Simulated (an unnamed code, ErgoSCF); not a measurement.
# Timings for SnS: KT3, B3LYP5 and more

SnS has 2 atoms, and is taken here with a charge of −1 and with spin multiplicity 2. A run at the B3LYP5/STO-3G level (36 basis functions) took 1.1 s in the unnamed code, on 2 threads of an AMD EPYC 7R13 (Zen 3). Every run below took under a minute.

Neighbour distances: Sn–S 2.21 Å. Single points, run with the unnamed code. Settings: unrestricted; core potential. Each one ran with 1 thread of an Arm Neoverse V1.

| Method | Basis | Energy (hartree) | Wall time |
| --- | --- | --- | --- |
| r²SCAN | def2-SVP (44 functions) | −612.46315 | 2.8 s |
| HF | def2-QZVPP (152 functions) | −610.96763 | 16 s |

No cost ratio is given, since the runs differ in settings.

The geometry is the same as above. Single point, computed with ErgoSCF 3.8. Settings: 3-21G (44 functions); unrestricted. KT3 took 12 s on 1 thread of an Arm Neoverse N1. Result: energy −6413.57143 hartree.

Another geometry was used too. Neighbour distances: Sn–S 2.12 Å. The geometry need not be a minimum. Single point with forces, computed with the unnamed code. Settings: STO-3G (36 functions); unrestricted. B3LYP5 took 1.1 s on 2 threads of an AMD EPYC 7R13 (Zen 3). Result: energy −6358.65372 hartree.

The B3LYP5/STO-3G run was launched with `dft run in.yaml --threads 2 --pin off --events-out ev --progress --plain --max-ram 32768MiB --backend cpu`.

Times are wall-clock times, each measured once on a shared host, where other jobs can slow it. The unnamed code was a development build of December 2026, and later builds may differ in speed. Unless noted, its times include a search for a lower state from other starts. The results hold for the settings shown, and need not be converged.
